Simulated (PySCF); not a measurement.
# The cost of calculations on LaH2

LaH2 has 3 atoms, and is taken here with a charge of +1 and with spin multiplicity 1. A run at the TPSSh level (43 basis functions) needed 1.0 s in PySCF, on 2 threads of an Intel Xeon 6975P-C (Granite Rapids), building on an earlier run. Every run below took under ten seconds.

Neighbour distances: La–H 2.02 Å. Single points with forces, run with PySCF 2.14.0. Settings: La lcecp-1-SVP with ECP46, H def2-SVP (43 functions); density fitting; started from an earlier run. Each run used 2 threads of an Intel Xeon 6975P-C (Granite Rapids).
- BP86: 0.80 s; energy −32.53814 hartree, HOMO–LUMO gap 3.12 eV
- TPSSh: 1.0 s; energy −32.48435 hartree, HOMO–LUMO gap 4.11 eV

No ratio is drawn from the two times, because of a start from an earlier run.

The TPSSh run was launched with `OMP_NUM_THREADS=2 python run.py`.

Each time is the wall time of a single run on a host shared with other jobs, which makes it rough. Results belong to these settings; their convergence is not shown here.
